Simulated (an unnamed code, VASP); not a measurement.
# How long does r²SCAN take for CsMgPO4?

The system is a periodic cell of composition CsMgPO4. A run at the r²SCAN level (28 atoms, 4×3×2 k mesh) needed 84 s in the unnamed code, on 1 thread of an Intel Xeon 6975P-C (Granite Rapids).

Cell: 28 atoms, space group P2_1/c, edges of 5.503, 8.955 and 10.993 Å, angles of 90°, 119.4° and 90°, 16.86 Å³ per atom. Single points with forces, stress, populations and field gradients, computed with the unnamed code. Settings: a 4×3×2 k mesh. Each one ran with 1 thread of an Intel Xeon 6975P-C (Granite Rapids).

| Method | Basis | Gap (eV) | Pressure (GPa) | Largest force (eV/Å) | Wall time | Notes |
| --- | --- | --- | --- | --- | --- | --- |
| PBE+SOC | fully relativistic PAW, 420 eV | 4.85 | 2.1 | 0.012 | 7.7 min | noncollinear spin; also fields on a grid |
| PBEsol | PAW, 420 eV | 4.71 | −0.4 | 0.178 | 39 s | no spin polarisation |
| r²SCAN | PAW, 500 eV | 5.46 | −1.3 | 0.580 | 84 s | no spin polarisation; also fields on a grid |

No ratio to PBE+SOC is drawn for r²SCAN, since the runs differ in settings.

The cell is the same as above. Single point with forces, stress and field gradients, computed with VASP 6.6.1. Settings: plane waves to 580 eV with PAW (Cs_sv, Mg, O, P); a 4×3×2 k mesh; no spin polarisation; r²SCAN on one NVIDIA H100 GPU and 4 MPI ranks on an AMD EPYC 7R13 (Zen 3). Result: gap 5.45 eV, pressure −2.0 GPa, largest force 0.686 eV/Å.

The forces show that the atoms are well away from equilibrium.

The r²SCAN (unnamed code) run was launched with `dft run input.yaml --threads 1 --pin off --max-ram 3072MiB --backend cpu --events-out ev --progress --plain --runs-dir out`.

Times are wall-clock times, each measured once on a shared host, where other jobs can slow it. The times of the unnamed code are those of a development build of December 2026. With spin, its times can include a search for a lower state. Gaps are read on the k mesh, which can miss the band edges. Results belong to these settings; their convergence is not shown here.
